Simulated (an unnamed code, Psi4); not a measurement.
# What PBE and CCSD(T) cost for CCl2InNO

CCl2InNO (SMILES O=C=[N][In]([Cl])[Cl]) has 6 atoms, and is taken here as neutral and with spin multiplicity 1. A run at the CCSD(T)/def2-TZVPP level (227 basis functions) took 2.2 min in the unnamed code, on 4 threads of an Arm Neoverse V2.

Neighbour distances: In–Cl 2.29 Å, In–N 2.00 Å, C–O 1.16 Å, C–N 1.21 Å. Single points, run with the unnamed code. Settings: core potential. Hardware for each run: 4 threads of an Arm Neoverse V2.

| Method | Basis | Energy (hartree) | Correlation energy (hartree) | HOMO–LUMO gap (eV) | Dipole (D) | Wall time | Notes |
| --- | --- | --- | --- | --- | --- | --- | --- |
| BLYP-D4 | def2-TZVPP (227 functions) | −1278.78859 | – | 3.83 | – | 1.6 s |  |
| revPBE-D4 | def2-TZVPP (227 functions) | −1278.69892 | – | 3.97 | – | 1.6 s |  |
| B97M-V | def2-TZVPP (227 functions) | −1278.58577 | – | 4.40 | – | 6.5 s |  |
| r²SCAN-D4 | def2-TZVPP (227 functions) | −1278.77963 | – | 4.44 | 0.95 | 4.1 s | also forces |
| CAM-B3LYP-D4 | def2-TZVPP (227 functions) | −1278.79382 | – | 8.54 | – | 3.1 s |  |
| HSE06-D4 | def2-TZVPP (227 functions) | −1278.34221 | – | 5.42 | – | 2.9 s |  |
| PBE0-D4 | def2-TZVPP (227 functions) | −1278.36634 | – | 6.19 | – | 2.6 s |  |
| B2PLYP | def2-TZVPP (227 functions) | −1278.26374 | – | – | – | 4.5 s | 17 frozen orbitals |
| MP2 | def2-QZVPP (393 functions) | −1277.14397 | −1.47305 | – | – | 11 s | 17 frozen orbitals |
| RPA@PBE | def2-TZVPP (227 functions) | −1277.37065 | −1.81983 | – | – | 4.2 s | 17 frozen orbitals |
| CCSD(T) | def2-TZVPP (227 functions) | −1276.91047 | −1.27358 | – | – | 2.2 min | 17 frozen orbitals |

At the same numerical settings on the same kind of machine, B2PLYP/def2-TZVPP took about 2.8 times as long as BLYP-D4/def2-TZVPP, RPA@PBE/def2-TZVPP about 2.6 times and CCSD(T)/def2-TZVPP about 84 times. No ratio to BLYP-D4/def2-TZVPP is drawn for r²SCAN-D4/def2-TZVPP or MP2/def2-QZVPP, since the runs differ in settings.

Neighbour distances: In–Cl 2.29 Å, In–N 2.00 Å, C–O 1.16 Å, C–N 1.21 Å. Single points, computed with Psi4 1.11. Settings: density fitting; core potential.

| Method | Basis | Energy (hartree) | Correlation energy (hartree) | HOMO–LUMO gap (eV) | Dipole (D) | Notes |
| --- | --- | --- | --- | --- | --- | --- |
| PBE-D4 | def2-TZVPP (227 functions) | −1278.30231 | – | 3.92 | 0.94 |  |
| r²SCAN-D4 | def2-TZVPP (227 functions) | −1278.77975 | – | 4.43 | 0.95 |  |
| ωB97M-V | def2-TZVPP (227 functions) | −1278.71457 | – | 10.46 | 1.06 |  |
| MP2 | def2-QZVPP (393 functions) | −1277.14338 | −1.47273 | – | – | 17 frozen orbitals; density fitting for correlation |

No ratio to PBE-D4/def2-TZVPP is drawn for r²SCAN-D4/def2-TZVPP, ωB97M-V/def2-TZVPP or MP2/def2-QZVPP, since the runs differ in hardware or settings.

The CCSD(T)/def2-TZVPP run was launched with `dft run in.yaml --threads 4 --pin off --events-out ev --progress --plain --max-ram 10444MiB`.

Times are wall-clock times, each measured once on a host shared with other jobs, which makes it rough. The times of the unnamed code are those of a development build of December 2026. Unless noted, its times include a search for a lower state from other starts. Results belong to these settings; their convergence is not shown here.
